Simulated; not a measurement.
# How long does HSE06 take for In15NO24?

The system is a supercell of composition In15NO24. A run at the HSE06 level (40 atoms, 1×1×1 shifted k mesh) needed 26 s, on 8 threads of an Intel Xeon 6975P-C (Granite Rapids), building on an earlier run. Every run below took under a minute.

Cell: 40 atoms, edges of 8.910 Å, angles of 109.5°, 13.61 Å³ per atom. Single points with forces, computed with an electronic-structure code. Settings: a 1×1×1 shifted k mesh; no spin polarisation. Hardware for each run: 8 threads of an Intel Xeon 6975P-C (Granite Rapids).
- PBE (plane waves to 550 eV with PAW (an earlier set)): 3.7 s; gap 2.17 eV, largest force 0.034 eV/Å
- r²SCAN (plane waves to 500 eV with PAW (an earlier set)): 5.1 s; gap 2.50 eV, largest force 0.510 eV/Å
- HSE06 (plane waves to 420 eV with PAW (an earlier set); started from an earlier run; also populations and analysis of states): 26 s; gap 3.77 eV, largest force 1.646 eV/Å

No ratio to PBE is drawn for r²SCAN or HSE06, since the runs differ in settings.

The HSE06 run was launched with `dft run input.yaml --threads 8 --pin off --max-ram 18841MiB --backend cpu --events-out ev --progress --plain --runs-dir out`.

Times are wall-clock times, each measured once on a host shared with other jobs, which makes it rough. The program was a development build of December 2026, and later builds may differ in speed. Gaps lie between the cell's highest filled and lowest empty level on the k mesh. The 1×1×1 mesh is coarse, and a denser one would cost more. The results hold for the settings shown, and need not be converged.
